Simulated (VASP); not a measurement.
# Timings for BeZnC3: PBE and HSE06

The system is a crystal of composition BeZnC3. A run at the HSE06 level (5 atoms, 4×4×4 k mesh) finished in 9.6 min in VASP, with 1 MPI rank on an Intel Xeon. Every run below took under ten minutes.

Cell: 5 atoms, space group Pm-3m, edges of 3.254 Å, angles of 90°, 6.89 Å³ per atom. Single points with fields on a grid, run with VASP 6.6.1. Settings: no spin polarisation.
- PBE (plane waves to 600 eV with PAW (Be, C, Zn); 10×10×10 mesh): 31 s with 1 MPI rank on an AMD EPYC (Zen 5); no gap, pressure 180.6 GPa
- HSE06 (plane waves to 520 eV with PAW (Be, C, Zn); 4×4×4 mesh): 9.6 min with 1 MPI rank on an Intel Xeon; no gap, pressure 170.0 GPa

No cost ratio is given, since the runs differ in hardware and settings. The time of HSE06 includes a first step with PBE, which took 6.0 s.

Each step of the HSE06 run was launched with `mpirun -np 1 vasp_std > vasp.out`.

Each time is the wall time of a single run on a shared host, where other jobs can slow it. The 4×4×4 mesh is coarse, and a denser one would cost more. Results belong to these settings; their convergence is not shown here.
